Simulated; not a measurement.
# Timings for MgAl2: PBE, PBE0 and more

MgAl2 has 3 atoms, and is taken here as neutral and with spin multiplicity 1. A run at the PBE0-D4/def2-TZVPD level (121 basis functions) finished in 3.3 s, on 4 threads of an Arm Neoverse N1. Every run below took under ten seconds.

Neighbour distances: Al–Al 2.52 Å, Mg–Al 2.71 Å. Single points, run with an electronic-structure code. Settings: def2-TZVPD (121 functions). Hardware for each run: 4 threads of an Arm Neoverse N1.
- PBE-D4 (no search from other starts; started from an earlier run): 1.2 s; energy −684.49589 hartree
- r²SCAN-D4 (no search from other starts; started from an earlier run): 2.8 s; energy −684.78873 hartree, HOMO–LUMO gap 0.09 eV
- PBE0-D4: 3.3 s; energy −684.54577 hartree, HOMO–LUMO gap 1.25 eV

No ratio to PBE-D4 is drawn for r²SCAN-D4 or PBE0-D4, because of different settings or a start from an earlier run.

The PBE0-D4 run was launched with `dft run in.yaml --threads 4 --pin off --events-out ev --progress --plain --max-ram 3916MiB`.

Each time is the wall time of a single run on a host shared with other jobs, which makes it rough. The program was a development build of December 2026, and later builds may differ in speed. Unless noted, its times include a search for a lower state from other starts. Results belong to these settings; their convergence is not shown here.
